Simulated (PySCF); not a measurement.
# Timings for C2H9BO2SSi: CAM-B3LYP and PBE0

C2H9BO2SSi (SMILES COB(OC)S[SiH3]) has 16 atoms, and is taken here as neutral and with spin multiplicity 1. An NMR calculation at the PBE0/pcSseg-1 level (178 basis functions) needed 56 s in PySCF, on 1 thread of an Intel Xeon at 2.5 GHz. Every run below took under five minutes.

Neighbour distances include: Si–S 2.15 Å, B–S 1.84 Å, C–O 1.40 to 1.41 Å, B–O 1.35 to 1.36 Å. NMR calculations, run with PySCF 2.14.0 (with in-house routines). Settings: pcSseg-1 (178 functions); density fitting. Hardware for each run: 1 thread of an Intel Xeon at 2.5 GHz.

| Method | Mean C shielding (ppm) | Mean H shielding (ppm) | HOMO–LUMO gap (eV) | Wall time | Notes |
| --- | --- | --- | --- | --- | --- |
| CAM-B3LYP | 129.0 | 27.34 | 10.13 | 75 s |  |
| PBE0 | 130.7 | 27.19 | 7.89 | 56 s | continuum solvent, chloroform |

No ratio is drawn from the two times, since the runs differ in settings.

Each time is the wall time of a single run on a shared host, where other jobs can slow it. The results hold for the settings shown, and need not be converged.
